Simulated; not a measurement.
# Timings for CH4BOSi: PBE, CCSD(T) and more

CH4BOSi has 8 atoms, and is taken here as neutral and with spin multiplicity 2. A run at the CCSD(T)/def2-SVP level (80 basis functions) finished in 20 s, on 1 thread of an Arm Neoverse V1. Every run below took under a minute.

Neighbour distances include: Si–C 1.92 Å, B–Si 1.95 Å, C–O 1.21 Å, Si–H 1.49 Å. Single points, run with an electronic-structure code. Settings: def2-SVP (80 functions); unrestricted. Hardware for each run: 1 thread of an Arm Neoverse V1.

| Method | Energy (hartree) | Correlation energy (hartree) | Wall time | Notes |
| --- | --- | --- | --- | --- |
| PBE | −429.45850 | – | 3.9 s |  |
| r²SCAN | −429.67440 | – | 12 s |  |
| HF | −428.39010 | – | 2.5 s |  |
| B3LYP | −429.80761 | – | 5.4 s |  |
| ωB97M-V | −429.69355 | – | 20 s |  |
| MP2 | −428.85089 | −0.46079 | 2.7 s | 8 frozen orbitals |
| CCSD(T) | −428.92090 | −0.53080 | 20 s | 8 frozen orbitals |

No ratio to PBE is drawn for the higher levels, because of different settings or searches for a lower state. MP2 gives 87 % of the correlation energy of CCSD(T).

The CCSD(T) run was launched with `dft run molecule.yaml --threads 1 --pin off --max-ram 3480MiB --events-out events.jsonl --progress --plain --runs-dir runs`.

Times are wall-clock times, each measured once on a shared host, where other jobs can slow it. The program was a development build of December 2026, and later builds may differ in speed. Unless noted, its times include a search for a lower state from other starts. The results hold for the settings shown, and need not be converged.
